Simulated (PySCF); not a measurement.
# C6H11FS: results and run times by method

C6H11FS (SMILES CCC(C)(F)C(C)=S) has 19 atoms, and is taken here as neutral and with spin multiplicity 1. An NMR calculation at the PBE0/pcSseg-1 level (198 basis functions) finished in 46 s in PySCF, on 1 thread of an Arm Neoverse V1. Every run below took under five minutes.

Neighbour distances: C–S 1.62 Å, C–F 1.39 Å, C–C 1.48 to 1.54 Å, C–H 1.09 Å. NMR calculations, computed with PySCF 2.14.0 (with in-house routines). Settings: density fitting. Each one ran with 1 thread of an Arm Neoverse V1.
- OPBE (def2-SVPD, 258 functions): 65 s; mean C shielding 113.0 ppm, mean H shielding 29.75 ppm, HOMO–LUMO gap 2.26 eV
- PBE0 (pcSseg-1, 198 functions; also field gradients, a triplet excitation and fields on a grid): 46 s; mean C shielding 98.3 ppm, mean H shielding 29.69 ppm, HOMO–LUMO gap 4.38 eV

No ratio is drawn from the two times, since the runs differ in settings.

Each time is the wall time of a single run on a host shared with other jobs, which makes it rough. The results hold for the settings shown, and need not be converged.
